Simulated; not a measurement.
How long does r²SCAN take for TiWGe4?

The system is a crystal of composition TiWGe4. A run at the r²SCAN level (6 atoms, 10×10×4 k mesh) took 20 s, on 1 thread of an Intel Xeon 6975P-C (Granite Rapids).

Cell: 6 atoms, space group P4/mmm, edges of 3.342, 3.342 and 8.481 Å, angles of 90°, 15.79 Å³ per atom. Single points with forces and stress, computed with an electronic-structure code. Settings: a 10×10×4 k mesh; no spin polarisation. Each run used 1 thread of an Intel Xeon 6975P-C (Granite Rapids).

Method  Basis        Gap (eV)  Pressure (GPa)  Largest force (eV/Å)  Wall time  Notes
PBE     PAW, 420 eV  none      0.0             0.008                 57 s       also bands on a path, DOS, Bader charges, populations and fields on a grid
r²SCAN  PAW, 500 eV  none      −3.6            0.122                 20 s

No ratio is drawn from the two times, since the runs differ in settings.

The r²SCAN run was launched with:
    dft run input.yaml --threads 1 --pin off --max-ram 2560MiB --backend cpu --events-out ev --progress --plain --runs-dir out

Each time is the wall time of a single run on a host shared with other jobs, which makes it rough. The program was a development build of December 2026, and later builds may differ in speed. The results hold for the settings shown, and need not be converged.
